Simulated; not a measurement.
# WSCl4 at 11 levels of theory: results, times and hardware

WSCl4 (SMILES [S]=[W]([Cl])([Cl])([Cl])[Cl]) has 6 atoms, and is taken here as neutral and with spin multiplicity 1. A run at the CCSD(T)/def2-TZVPP level (266 basis functions) needed 7.1 min, on 4 threads of an Arm Neoverse V2. Every run below took under ten minutes.

Neighbour distances: W–Cl 2.29 Å, W–S 2.08 Å. Single points, computed with an electronic-structure code. Settings: core potential. Hardware for each run: 4 threads of an Arm Neoverse V2.

| Method | Basis | Energy (hartree) | Correlation energy (hartree) | HOMO–LUMO gap (eV) | Dipole (D) | Wall time | Notes |
| --- | --- | --- | --- | --- | --- | --- | --- |
| LDA | def2-TZVPP (266 functions) | −2299.03415 | – | 2.16 | – | 3.3 s |  |
| BLYP-D4 | def2-TZVPP (266 functions) | −2306.42582 | – | 2.19 | – | 3.6 s |  |
| B97M-V | def2-TZVPP (266 functions) | −2305.84051 | – | 2.64 | – | 14 s |  |
| r²SCAN-D4 | def2-TZVPP (266 functions) | −2306.31980 | – | 2.53 | 0.78 | 10 s | also forces |
| HSE06-D4 | def2-TZVPP (266 functions) | −2305.62765 | – | 3.39 | – | 8.5 s |  |
| LC-ωPBE | def2-TZVPP (266 functions) | −2305.77078 | – | 8.86 | – | 4.5 s |  |
| PBE0-D4 | def2-TZVPP (266 functions) | −2305.66552 | – | 4.15 | – | 8.0 s |  |
| PBE-QIDH | def2-TZVPP (266 functions) | −2305.14214 | – | – | – | 11 s | 25 frozen orbitals |
| MP2 | def2-QZVPP (431 functions) | −2303.86274 | −1.62554 | – | – | 23 s | 25 frozen orbitals |
| RPA@PBE | def2-TZVPP (266 functions) | −2304.27211 | −2.20202 | – | – | 12 s | 25 frozen orbitals |
| CCSD(T) | def2-TZVPP (266 functions) | −2303.72438 | −1.55086 | – | – | 7.1 min | 25 frozen orbitals |

With matching settings and hardware, PBE-QIDH/def2-TZVPP took about 3.3 times as long as LDA/def2-TZVPP, RPA@PBE/def2-TZVPP about 3.6 times and CCSD(T)/def2-TZVPP about 130 times. No ratio to LDA/def2-TZVPP is drawn for r²SCAN-D4/def2-TZVPP or MP2/def2-QZVPP, since the runs differ in settings.

The CCSD(T)/def2-TZVPP run was launched with `dft run in.yaml --threads 4 --pin off --events-out ev --progress --plain --max-ram 11315MiB`.

Each time is the wall time of a single run on a host shared with other jobs, which makes it rough. The program was a development build of December 2026, and later builds may differ in speed. Unless noted, its times include a search for a lower state from other starts. The results hold for the settings shown, and need not be converged.
